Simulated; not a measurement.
In3N2: results and run times by method

In3N2 has 5 atoms, and is taken here with a charge of +1 and with spin multiplicity 1. A run at the CCSD(T)/def2-SVP level (106 basis functions) took 16 s, on 4 threads of an Arm Neoverse V1, building on an earlier run.

Neighbour distances: In–In 3.02 Å, In–N 2.48 Å, N–N 1.12 Å. Single points, run with an electronic-structure code. Settings: no search from other starts; core potential. Each one ran with 4 threads of an Arm Neoverse V1.

Method     Basis                      Energy (hartree)  Correlation energy (hartree)  HOMO–LUMO gap (eV)  Wall time  Notes
PBE-D4     def2-TZVP (212 functions)  −679.70981        –                             0.11                2.8 s      started from an earlier run
r²SCAN-D4  def2-TZVP (212 functions)  −679.94823        –                             0.31                5.0 s      started from an earlier run
PBE0-D4    def2-TZVP (212 functions)  −679.68079        –                             1.38                5.5 s
CCSD(T)    def2-SVP (106 functions)   −676.87030        −0.56851                      –                   16 s       14 frozen orbitals; started from an earlier run

No ratio to PBE-D4/def2-TZVP is drawn for r²SCAN-D4/def2-TZVP, PBE0-D4/def2-TZVP or CCSD(T)/def2-SVP, because of different settings or a start from an earlier run.

The CCSD(T)/def2-SVP run was launched with:
    dft run in.yaml --threads 4 --pin off --events-out ev --progress --plain --max-ram 4787MiB

Each time is the wall time of a single run on a host shared with other jobs, which makes it rough. The times of the program are those of a development build of December 2026. Results belong to these settings; their convergence is not shown here.
